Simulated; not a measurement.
What r²SCAN and CCSD(T) cost for C4H3BF4

C4H3BF4 (SMILES FB(F)C1=CCC1(F)F) has 12 atoms, and is taken here as neutral and with spin multiplicity 1. A run at the CCSD(T)/def2-SVP level (141 basis functions) needed 47 s, on 4 threads of an Arm Neoverse V1. Every run below took under a minute.

Neighbour distances include: C–F 1.36 Å, B–F 1.32 Å, C–C 1.35 to 1.56 Å, B–C 1.55 Å. Single points, run with an electronic-structure code. Each one ran with 4 threads of an Arm Neoverse V1.

Method   Basis                       Energy (hartree)  Correlation energy (hartree)  Wall time  Notes
MP2      def2-TZVPP (321 functions)  −577.69552        −1.70255                      12 s       9 frozen orbitals
CCSD(T)  def2-SVP (141 functions)    −576.69312        −1.39910                      47 s       9 frozen orbitals

No cost ratio is given, since the runs differ in settings.

Another geometry was used too. Neighbour distances include: C–F 1.35 Å, B–F 1.31 to 1.32 Å, C–C 1.35 to 1.55 Å, B–C 1.55 Å. Single point, run with an electronic-structure code. Settings: def2-SVP (141 functions); no search from other starts. r²SCAN-D4 took 1.9 s on 4 threads of an Arm Neoverse V1. Result: energy −577.82137 hartree.

The CCSD(T)/def2-SVP run was launched with:
    dft run input.yaml --threads 4 --pin off --max-ram 7830MiB --events-out events.jsonl --progress --plain --runs-dir runs

Times are wall-clock times, each measured once on a host shared with other jobs, which makes it rough. The program was a development build of December 2026, and later builds may differ in speed. Unless noted, its times include a search for a lower state from other starts. Results belong to these settings; their convergence is not shown here.
